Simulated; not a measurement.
The cost of calculations on LiGe

LiGe has 2 atoms, and is taken here with a charge of +1 and with spin multiplicity 5, which need not be its ground state. A run at the CCSD(T)/def2-QZVPP level (124 basis functions) took 7.5 s, on 1 thread of an Arm Neoverse V1. Every run below took under a minute.

Neighbour distances: Li–Ge 2.39 Å. Single points, run with an electronic-structure code. Settings: def2-QZVPP (124 functions). Each run used 1 thread of an Arm Neoverse V1.

Method   Energy (hartree)  Correlation energy (hartree)  Wall time  Notes
BLYP     −2084.10696       –                             3.7 s      unrestricted
PBE      −2083.72171       –                             2.7 s      unrestricted
B97M-V   −2083.67829       –                             15 s       unrestricted
r²SCAN   −2084.06685       –                             6.5 s      unrestricted
HF       −2082.48791       –                             1.9 s      unrestricted
B3LYP    −2084.10576       –                             4.6 s      unrestricted
PBE0     −2083.79091       –                             3.7 s      unrestricted
ωB97M-V  −2083.94221       –                             16 s       unrestricted
B2PLYP   −2083.64260       –                             7.0 s      15 frozen orbitals; unrestricted
CCSD(T)  −2082.51182       −0.02618                      7.5 s      15 frozen orbitals; restricted open-shell

No ratio to PBE is drawn for the higher levels, because of different settings or searches for a lower state.

The CCSD(T) run was launched with:
    dft run in.yaml --threads 1 --pin off --events-out ev --progress --plain --max-ram 2393MiB

Times are wall-clock times, each measured once on a host shared with other jobs, which makes it rough. The times of the program are those of a development build of December 2026. Unless noted, its times include a search for a lower state from other starts. The results hold for the settings shown, and need not be converged.
